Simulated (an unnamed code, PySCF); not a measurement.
# What CCSD(T) cost for SnHOBrClF

SnHOBrClF (SMILES [OH][Sn]([F])([Cl])[Br]) has 6 atoms, and is taken here as neutral and with spin multiplicity 1. A run at the CCSD(T)/def2-TZVPP level (216 basis functions) needed 3.5 min in the unnamed code, on 4 threads of an Arm Neoverse V2.

Neighbour distances include: Sn–Br 2.44 Å, Sn–Cl 2.28 Å, Sn–F 1.90 Å, Sn–O 1.93 Å. Single points, computed with the unnamed code. Settings: core potential. Each one ran with 4 threads of an Arm Neoverse V2.

| Method | Basis | Energy (hartree) | Correlation energy (hartree) | HOMO–LUMO gap (eV) | Dipole (D) | Wall time | Notes |
| --- | --- | --- | --- | --- | --- | --- | --- |
| BLYP-D4 | def2-TZVPP (216 functions) | −3424.53443 | – | 4.04 | – | 1.8 s |  |
| revPBE-D4 | def2-TZVPP (216 functions) | −3424.26102 | – | 4.22 | – | 1.8 s |  |
| B97M-V | def2-TZVPP (216 functions) | −3423.93126 | – | 4.89 | – | 8.0 s |  |
| r²SCAN-D4 | def2-TZVPP (216 functions) | −3424.53320 | – | 4.73 | 1.93 | 4.8 s | also forces |
| HSE06-D4 | def2-TZVPP (216 functions) | −3423.94415 | – | 5.69 | – | 3.6 s |  |
| PBE0-D4 | def2-TZVPP (216 functions) | −3423.95611 | – | 6.46 | – | 3.4 s |  |
| r²SCANh-D4 | def2-TZVPP (216 functions) | −3424.50773 | – | 5.57 | – | 6.0 s |  |
| B2PLYP | def2-TZVPP (216 functions) | −3423.75010 | – | – | – | 5.5 s | 20 frozen orbitals |
| MP2 | def2-QZVPP (385 functions) | −3422.33307 | −1.86182 | – | – | 16 s | 20 frozen orbitals |
| RPA@PBE | def2-TZVPP (216 functions) | −3422.18199 | −1.86743 | – | – | 5.5 s | 20 frozen orbitals |
| CCSD(T) | def2-TZVPP (216 functions) | −3421.71423 | −1.31769 | – | – | 3.5 min | 20 frozen orbitals |

On like hardware and at like settings, B2PLYP/def2-TZVPP took about 3.1 times as long as BLYP-D4/def2-TZVPP, RPA@PBE/def2-TZVPP about 3.1 times and CCSD(T)/def2-TZVPP about 120 times. No ratio to BLYP-D4/def2-TZVPP is drawn for r²SCAN-D4/def2-TZVPP or MP2/def2-QZVPP, since the runs differ in settings.

Neighbour distances include: Sn–Br 2.44 Å, Sn–Cl 2.28 Å, Sn–F 1.90 Å, Sn–O 1.93 Å. Single points, computed with PySCF 2.14.0. Each run used 1 thread of an Intel Xeon at 2.5 GHz (Skylake/Cascade Lake).

| Method | Basis | Energy (hartree) | Correlation energy (hartree) | HOMO–LUMO gap (eV) | Dipole (D) | Notes |
| --- | --- | --- | --- | --- | --- | --- |
| PBE | def2-SVPD (154 functions) | −3423.13534 | – | 4.06 | 1.95 | core potential; also forces |
| CAM-B3LYP | def2-SVPD (154 functions) | −3423.95719 | – | 8.65 | 2.05 | core potential; also forces |
| CCSD(T) | 3-21G (86 functions) | −9188.09912 | −0.38488 | – | – | 34 frozen orbitals |

The CCSD(T)/def2-TZVPP run was launched with `dft run in.yaml --threads 4 --pin off --events-out ev --progress --plain --max-ram 10444MiB`.

Each time is the wall time of a single run on a shared host, where other jobs can slow it. The times of the unnamed code are those of a development build of December 2026. Unless noted, its times include a search for a lower state from other starts. The results hold for the settings shown, and need not be converged.
